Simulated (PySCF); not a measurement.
# Si3H8SeO at 5 levels of theory: results, times and hardware

Si3H8SeO (SMILES O[SiH]([SiH3])[Se][SiH3]) has 13 atoms, and is taken here as neutral and with spin multiplicity 1. An NMR calculation at the B3LYP/pcSseg-1 level (170 basis functions) finished in 20 s in PySCF, on 1 thread of an Arm Neoverse V2.

Neighbour distances include: Si–Se 2.29 to 2.30 Å, Si–Si 2.33 Å, Si–O 1.67 Å, Si–H 1.49 to 1.50 Å. NMR calculations, computed with PySCF 2.14.0 (with in-house routines). Settings: pcSseg-1 (170 functions); density fitting. Each one ran with 1 thread of an Arm Neoverse V2.
- B97-D: 23 s; mean H shielding 27.49 ppm, HOMO–LUMO gap 4.83 eV
- PBE: 24 s; mean H shielding 27.14 ppm, HOMO–LUMO gap 4.72 eV
- B3LYP: 20 s; mean H shielding 27.50 ppm, HOMO–LUMO gap 6.25 eV
- PBE0: 21 s; mean H shielding 27.30 ppm, HOMO–LUMO gap 6.67 eV
- mPW1PW91: 21 s; mean H shielding 27.38 ppm, HOMO–LUMO gap 6.71 eV

On like hardware and at like settings, PBE0 took about 0.88 times as long as PBE. A ratio under one can come from fewer iterations or a quieter host.

Each time is the wall time of a single run on a shared host, where other jobs can slow it. Results belong to these settings; their convergence is not shown here.
